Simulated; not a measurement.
# How long does r²SCAN take for CH3AlOSi?

CH3AlOSi has 7 atoms, and is taken here as neutral and with spin multiplicity 1. A run at the r²SCAN-D4/def2-SVP level (79 basis functions) finished in 1.4 s, on 2 threads of an Arm Neoverse V1. Every run below took under ten seconds.

Neighbour distances include: Si–O 1.65 Å, Al–O 1.80 Å, Si–C 1.87 Å, Al–C 2.00 Å. Single points, run with an electronic-structure code. Each one ran with 2 threads of an Arm Neoverse V1.
- r²SCAN-D4 (def2-SVP, 79 functions; no search from other starts): 1.4 s; energy −646.61423 hartree
- HF (STO-3G, 31 functions): 0.12 s; energy −637.54775 hartree

No cost ratio is given, since the runs differ in settings.

The r²SCAN-D4/def2-SVP run was launched with `dft run input.yaml --threads 2 --pin off --max-ram 4350MiB --events-out events.jsonl --progress --plain --runs-dir runs`.

Each time is the wall time of a single run on a host shared with other jobs, which makes it rough. The times of the program are those of a development build of December 2026. Unless noted, its times include a search for a lower state from other starts. Results belong to these settings; their convergence is not shown here.
